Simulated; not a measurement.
# What r²SCAN and PBE0 cost for C4H13BO

C4H13BO (SMILES C[OH+][B-](C)(C)C) has 19 atoms, and is taken here as neutral and with spin multiplicity 3, which need not be its ground state. A run at the PBE0/def2-SVPD level (227 basis functions) took 53 s, on 2 threads of an Arm Neoverse V1. Every run below took under a minute.

Neighbour distances include: C–O 1.42 Å, B–O 1.77 Å, B–C 1.60 to 1.61 Å, O–H 0.97 Å. Single point, run with an electronic-structure code. Settings: def2-SVPD (227 functions); unrestricted. PBE0 took 53 s on 2 threads of an Arm Neoverse V1. Result: energy −259.59836 hartree.

Another geometry was used too. Neighbour distances include: C–O 1.42 Å, B–O 1.74 Å, B–C 1.61 to 1.62 Å, O–H 0.96 Å. Single point, computed with an electronic-structure code. Settings: def2-SVP (149 functions); unrestricted; no search from other starts. r²SCAN-D4 took 8.1 s on 2 threads of an Arm Neoverse V1. Result: energy −259.72413 hartree.

The PBE0/def2-SVPD run was launched with `dft run input.yaml --threads 2 --pin off --max-ram 6090MiB --events-out events.jsonl --progress --plain --runs-dir runs`.

Each time is the wall time of a single run on a shared host, where other jobs can slow it. The program was a development build of December 2026, and later builds may differ in speed. Unless noted, its times include a search for a lower state from other starts. The results hold for the settings shown, and need not be converged.
